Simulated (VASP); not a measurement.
# Na31F31 at 2 levels of theory: results, times and hardware

The system is a supercell of composition Na31F31. A run at the HSE06 level (62 atoms, 1×1×1 shifted k mesh) finished in 8.0 min in VASP, with 4 MPI ranks on an Intel Xeon 6975P-C (Granite Rapids).

Cell: 62 atoms, edges of 9.260 Å, angles of 90°, 12.81 Å³ per atom. Single points with forces and stress, run with VASP 6.6.1. Settings: plane waves to 520 eV with PAW (F, Na_pv); a 1×1×1 shifted k mesh; no spin polarisation; symmetry off.
- PBEsol (also fields on a grid): 15 min with 1 MPI rank on an Intel Xeon Platinum 8481C (Sapphire Rapids); gap 5.67 eV, pressure 0.3 GPa, largest force 0.031 eV/Å
- HSE06 (PRECFOCK = Fast): 8.0 min with 4 MPI ranks on an Intel Xeon 6975P-C (Granite Rapids); gap 7.65 eV, pressure 0.7 GPa, largest force 0.029 eV/Å

No ratio is drawn from the two times, since the runs differ in hardware and settings. From PBEsol to HSE06 the gap goes from 5.67 to 7.65 eV. The time of HSE06 includes a first step with PBE, which took 1.8 min.

Each step of the HSE06 run was launched with `mpirun -np 4 vasp_std > vasp.out`.

Each time is the wall time of a single run on a host shared with other jobs, which makes it rough. Gaps lie between the cell's highest filled and lowest empty level on the k mesh. The results hold for the settings shown, and need not be converged.
